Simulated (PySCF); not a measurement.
# The cost of calculations on CHNSm

CHNSm has 4 atoms, and is taken here with a charge of +3 and with spin multiplicity 1. A run at the r²SCAN level (66 basis functions) needed 13 s in PySCF, on 2 threads of an Intel Xeon at 2.5 GHz (Skylake/Cascade Lake), building on an earlier run.

Neighbour distances: Sm–N 2.27 Å, C–N 1.17 Å, C–H 1.12 Å. Single points with forces, computed with PySCF 2.14.0. Settings: Sm lcecp-1-SVP with ECP51, N def2-SVP, C def2-SVP, H def2-SVP (66 functions); density fitting; 5 f electrons in the core, outside the multiplicity; started from an earlier run. Each one ran with 2 threads of an Intel Xeon at 2.5 GHz (Skylake/Cascade Lake).
- revPBE: 7.4 s; energy −126.79498 hartree, HOMO–LUMO gap 4.83 eV
- r²SCAN: 13 s; energy −126.73650 hartree, HOMO–LUMO gap 5.66 eV

No ratio is drawn from the two times, because of a start from an earlier run.

The r²SCAN run was launched with `OMP_NUM_THREADS=2 python run.py`.

Times are wall-clock times, each measured once on a shared host, where other jobs can slow it. Results belong to these settings; their convergence is not shown here.
